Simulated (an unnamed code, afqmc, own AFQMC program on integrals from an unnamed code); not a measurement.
How long does AFQMC/CISD take for SiH4F?

SiH4F has 6 atoms, and is taken here as neutral and with spin multiplicity 2. A run at the AFQMC/CISD/cc-pVTZ level (120 basis functions) took 3.1 min in afqmc, on one NVIDIA H100 GPU and 2 threads of an AMD EPYC 7R13 (Zen 3), building on an earlier run.

Neighbour distances: Si–H 1.48 Å. No bond of normal length joins SiH4 and F, which come within 1.23 Å. The geometry need not be a minimum. Single points, run with the unnamed code.

Method         Basis                       Energy (hartree)  Correlation energy (hartree)  Dipole (D)  Hardware                                            Notes
PBE            cc-pVDZ (52 functions)      −391.37101        –                             –           1 thread, AMD EPYC 7R13 (Zen 3)                     unrestricted
r²SCAN         cc-pVDZ (52 functions)      −391.55499        –                             2.32        1 thread, AMD EPYC 7R13 (Zen 3)                     unrestricted; also forces
HF             cc-pVDZ (52 functions)      −390.58786        –                             –           1 thread, AMD EPYC 7R13 (Zen 3)                     unrestricted
B3LYP          cc-pVDZ (52 functions)      −391.65069        –                             –           1 thread, AMD EPYC 7R13 (Zen 3)                     unrestricted
CAM-B3LYP      cc-pVDZ (52 functions)      −391.59862        –                             –           1 thread, AMD EPYC 7R13 (Zen 3)                     unrestricted
ωB97M-V        cc-pVDZ (52 functions)      −391.55106        –                             2.19        1 thread, AMD EPYC 7R13 (Zen 3)                     unrestricted; also forces
B2PLYP         cc-pVDZ (52 functions)      −391.41237        –                             –           1 thread, AMD EPYC 7R13 (Zen 3)                     6 frozen orbitals; unrestricted
RPA@PBE        cc-pVDZ (52 functions)      −391.09126        −0.53512                      –           1 thread, AMD EPYC 7R13 (Zen 3)                     6 frozen orbitals; unrestricted
MRCISD+Q(3,3)  cc-pVDZ (52 functions)      −390.92141        –                             –           1 × NVIDIA H100 + 2 threads, AMD EPYC 7R13 (Zen 3)  frozen core; restricted open-shell
CCSD(T)        cc-pVDZ (52 functions)      −390.92519        −0.33733                      –           1 thread, AMD EPYC 7R13 (Zen 3)                     6 frozen orbitals; unrestricted; also forces
CCSD(T)        def2-QZVPP (247 functions)  −391.12444        −0.46752                      –           1 × NVIDIA H100 + 1 thread, AMD EPYC 7R13 (Zen 3)   6 frozen orbitals; unrestricted
CCSDT(Q)       cc-pVDZ (52 functions)      −390.92669        −0.33883                      –           1 × NVIDIA H100 + 2 threads, AMD EPYC 7R13 (Zen 3)  6 frozen orbitals; unrestricted

No ratio to PBE/cc-pVDZ is drawn for the higher levels, because of different hardware or settings or searches for a lower state. CCSDT(Q)/cc-pVDZ lies 1.50 millihartree below CCSD(T)/cc-pVDZ.

The geometry is the same as above. Single point, computed with afqmc (an in-house AFQMC program). Settings: cc-pVTZ (120 functions); unrestricted; 15 correlated electrons; integrals made beforehand. AFQMC/CISD (phaseless, with the CISD trial state; statistical error 0.19 millihartree; time includes a release of the constraint) took 3.1 min on one NVIDIA H100 GPU and 2 threads of an AMD EPYC 7R13 (Zen 3). Result: energy −391.07452 hartree.

The AFQMC/CISD/cc-pVTZ run was launched with:
    afqmc ham --method phaseless --trial cisd --walkers 600 --populations 10 --least-time 60 --time-step 0.005 --steps-per-block 50 --equilibration-blocks 28 --max-blocks 4000 --target-error 0.00023 --factor-cut 1e-05 --start spin_pure --seed 4106 --release-times 0.24,0.51,0.99,1.5 --release-step 0.03 --release-every 4 --taylor-order 6

Each time is the wall time of a single run on a host shared with other jobs, which makes it rough. Other jobs may have used the GPU too. The unnamed code was a development build of December 2026. Results belong to these settings; their convergence is not shown here.
